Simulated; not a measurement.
# The cost of calculations on CH3LiN

CH3LiN has 6 atoms, and is taken here with a charge of −1 and with spin multiplicity 1. A run at the CCSD(T)/def2-TZVPPD level (147 basis functions) needed 19 s, on 2 threads of an Arm Neoverse V2. Every run below took under a minute.

Neighbour distances: C–N 1.29 Å, Li–N 1.96 Å, N–H 1.02 Å, C–H 1.09 Å. Single points, run with an electronic-structure code. Settings: def2-TZVPPD (147 functions). Each run used 2 threads of an Arm Neoverse V2.
- PBE-D4: 3.5 s; energy −102.03537 hartree
- r²SCAN-D4: 6.0 s; energy −102.10585 hartree
- B3LYP-D4: 4.4 s; energy −102.18853 hartree
- PBE0-D4: 3.4 s; energy −102.03539 hartree, HOMO–LUMO gap 0.90 eV
- ωB97M-V: 22 s; energy −102.10087 hartree
- CCSD(T) (2 frozen orbitals): 19 s; energy −101.95888 hartree, correlation energy −0.48127 hartree

With matching settings and hardware, r²SCAN-D4 took about 1.7 times as long as PBE-D4, ωB97M-V about 6.2 times and CCSD(T) about 5.5 times. The highest filled level lies above zero in at least one run, where the extra charge is then held only by the finite basis.

The CCSD(T) run was launched with `dft run in.yaml --threads 2 --pin off --events-out ev --progress --plain --max-ram 4352MiB`.

Each time is the wall time of a single run on a host shared with other jobs, which makes it rough. The program was a development build of December 2026, and later builds may differ in speed. Unless noted, its times include a search for a lower state from other starts. The results hold for the settings shown, and need not be converged.
